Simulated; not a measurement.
GaAlSnH3 at 2 levels of theory: results, times and hardware

GaAlSnH3 (SMILES [AlH][SnH-][GaH+]) has 6 atoms, and is taken here as neutral and with spin multiplicity 2. A run at the r²SCAN-D4/def2-SVP level (91 basis functions) finished in 2.4 s, on 2 threads of an Intel Xeon 6975P-C (Granite Rapids). Every run below took under a minute.

Neighbour distances include: Ga–Sn 2.69 Å, Al–Sn 2.67 Å, Sn–H 1.84 Å, Ga–H 1.76 Å. Single points, computed with an electronic-structure code. Settings: unrestricted. Hardware for each run: 2 threads of an Intel Xeon 6975P-C (Granite Rapids).

Method     Basis                    Energy (hartree)  Wall time  Notes
r²SCAN-D4  def2-SVP (91 functions)  −2383.04226       2.4 s      no search from other starts; core potential
HF         STO-3G (57 functions)    −8104.93211       15 s

No cost ratio is given, since the runs differ in settings. ⟨S²⟩ of the unrestricted determinant reaches 1.98, against 0.75 for a pure spin state.

The r²SCAN-D4/def2-SVP run was launched with:
    dft run input.yaml --threads 2 --pin off --max-ram 4350MiB --events-out events.jsonl --progress --plain --runs-dir runs

Each time is the wall time of a single run on a shared host, where other jobs can slow it. The times of the program are those of a development build of December 2026. Unless noted, its times include a search for a lower state from other starts. Results belong to these settings; their convergence is not shown here.
